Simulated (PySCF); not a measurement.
# What PBE0 and B3LYP cost for C6H5NOSe

C6H5NOSe (SMILES C#Cc1cc(OC)n[se]1) has 14 atoms, and is taken here as neutral and with spin multiplicity 1. A TDDFT calculation at the B3LYP/def2-SVPD level (244 basis functions) took 58 s in PySCF, on 1 thread of an Arm Neoverse V2. Every run below took under a minute.

Neighbour distances include: N–Se 1.80 Å, C–Se 1.88 Å, C–O 1.33 to 1.41 Å, C–N 1.30 Å. TDDFT calculation with polarisability, run with PySCF 2.14.0 (with in-house routines). Settings: def2-SVPD (244 functions); density fitting; continuum solvent, acetone. B3LYP (6 singlets) took 58 s on 1 thread of an Arm Neoverse V2. Result: lowest singlet excitation 4.13 eV, HOMO–LUMO gap 4.62 eV.

The geometry is the same as above. NMR calculation, run with PySCF 2.14.0 (with in-house routines). Settings: pcSseg-1 (202 functions); density fitting; continuum solvent, cyclohexane. PBE0 took 35 s on 1 thread of an Arm Neoverse V2. Result: mean C shielding 68.5 ppm, mean H shielding 26.62 ppm, HOMO–LUMO gap 5.01 eV.

Times are wall-clock times, each measured once on a shared host, where other jobs can slow it. The results hold for the settings shown, and need not be converged.
